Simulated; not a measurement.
# Ge2H6S at 3 levels of theory: results, times and hardware

Ge2H6S has 9 atoms, and is taken here with a charge of +1 and with spin multiplicity 2. A run at the PBE0-D4/def2-TZVP level (169 basis functions) finished in 2.3 s, on 4 threads of an Intel Xeon 6975P-C (Granite Rapids), building on an earlier run. Every run below took under ten seconds.

Neighbour distances: Ge–S 2.25 Å, Ge–H 1.54 Å. Single points, computed with an electronic-structure code. Settings: def2-TZVP (169 functions); unrestricted; no search from other starts; started from an earlier run. Each one ran with 4 threads of an Intel Xeon 6975P-C (Granite Rapids).
- PBE-D4: 1.3 s; energy −4554.70569 hartree
- r²SCAN-D4: 2.9 s; energy −4555.46710 hartree
- PBE0-D4: 2.3 s; energy −4554.84914 hartree

No ratio to PBE-D4 is drawn for r²SCAN-D4 or PBE0-D4, because of a start from an earlier run.

The PBE0-D4 run was launched with `dft run in.yaml --threads 4 --pin off --events-out ev --progress --plain --max-ram 3916MiB`.

Each time is the wall time of a single run on a host shared with other jobs, which makes it rough. The program was a development build of December 2026, and later builds may differ in speed. The results hold for the settings shown, and need not be converged.
